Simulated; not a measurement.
# LiSi48O96: results and run times by method

The system is a supercell of composition LiSi48O96. A run at the HSE06 level (145 atoms, 1×1×1 k mesh) finished in 9.8 min, on 8 threads of an Intel Xeon Platinum 8488C (Sapphire Rapids), building on an earlier run.

Cell: 145 atoms, edges of 11.362, 14.372 and 14.189 Å, angles of 90°, 90° and 108.4°, 15.16 Å³ per atom. Single points with forces, computed with an electronic-structure code. Settings: spin-polarised; total moment held. Each run used 8 threads of an Intel Xeon Platinum 8488C (Sapphire Rapids).
- PBE (plane waves to 420 eV with PAW (an earlier set); 2×2×2 shifted mesh; started from an earlier run; also populations, field gradients and analysis of states): 4.4 min; no gap, largest force 0.087 eV/Å, net moment 1.00 μB
- r²SCAN (plane waves to 500 eV with PAW (an earlier set); 1×1×1 mesh): 54 s; gap 0.05 eV, largest force 0.327 eV/Å, net moment 1.00 μB
- HSE06 (plane waves to 420 eV with PAW (an earlier set); 1×1×1 mesh; started from an earlier run; also populations, field gradients and analysis of states): 9.8 min; gap 0.11 eV, largest force 0.375 eV/Å, net moment 1.00 μB

No ratio to PBE is drawn for r²SCAN or HSE06, since the runs differ in settings. At one k point in this cell, the results of HSE06 may be off.

The HSE06 run was launched with `dft run input.yaml --threads 8 --pin off --max-ram 19783MiB --backend cpu --events-out ev --progress --plain --runs-dir out`.

Each time is the wall time of a single run on a host shared with other jobs, which makes it rough. The times of the program are those of a development build of December 2026. With spin, its times can include a search for a lower state. Gaps lie between the cell's highest filled and lowest empty level on the k mesh. The results hold for the settings shown, and need not be converged.
